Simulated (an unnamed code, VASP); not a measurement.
# What PBE and r²SCAN cost for SbO3

The system is a crystal of composition SbO3. A run at the r²SCAN level (4 atoms, 10×10×10 k mesh) needed 2.5 min in VASP, with 1 MPI rank on an Intel Xeon Platinum 8488C (Sapphire Rapids).

Starting cell: 4 atoms, space group Fm-3m, edges of 3.823 Å, angles of 60°, 9.88 Å³ per atom. Relaxation of cell and atoms, computed with the unnamed code. Settings: plane waves to 420 eV with PAW; a 14×14×14 k mesh; no spin polarisation; PBE on 1 thread of an Intel Xeon Platinum 8259CL (Cascade Lake). Result: relaxed volume 9.86 Å³/atom, no gap.

Another cell: 4 atoms, space group Fm-3m, edges of 4.307 Å, angles of 60°, 14.12 Å³ per atom. Single point, computed with VASP 6.6.1. Settings: plane waves to 660 eV with PAW (O, Sb); a 10×10×10 k mesh; no spin polarisation. r²SCAN took 2.5 min with 1 MPI rank on an Intel Xeon Platinum 8488C (Sapphire Rapids). Result: no gap, pressure −28.2 GPa.

The time of r²SCAN includes a first step with PBE, which took 36 s.

Each step of the r²SCAN run was launched with `mpirun -np 1 vasp_std > vasp.out`.

Times are wall-clock times, each measured once on a shared host, where other jobs can slow it. The unnamed code was a development build of December 2026. Results belong to these settings; their convergence is not shown here.
